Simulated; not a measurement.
InGaH3O2: results and run times by method

InGaH3O2 has 7 atoms, and is taken here as neutral and with spin multiplicity 2. A run at the r²SCAN-D4/def2-SVP level (101 basis functions) finished in 5.1 s, on 2 threads of an Arm Neoverse V2. Every run below took under ten seconds.

Neighbour distances: In–O 2.05 Å, Ga–O 1.72 to 1.76 Å, Ga–H 1.56 to 1.58 Å, O–H 0.95 Å. Single points, computed with an electronic-structure code. Settings: unrestricted. Hardware for each run: 2 threads of an Arm Neoverse V2.

Method     Basis                     Energy (hartree)  Wall time  Notes
r²SCAN-D4  def2-SVP (101 functions)  −2266.85451       5.1 s      no search from other starts; core potential
HF         STO-3G (58 functions)     −7733.26305       8.4 s

No ratio is drawn from the two times, since the runs differ in settings.

The r²SCAN-D4/def2-SVP run was launched with:
    dft run input.yaml --threads 2 --pin off --max-ram 4350MiB --events-out events.jsonl --progress --plain --runs-dir runs

Times are wall-clock times, each measured once on a shared host, where other jobs can slow it. The program was a development build of December 2026, and later builds may differ in speed. Unless noted, its times include a search for a lower state from other starts. Results belong to these settings; their convergence is not shown here.
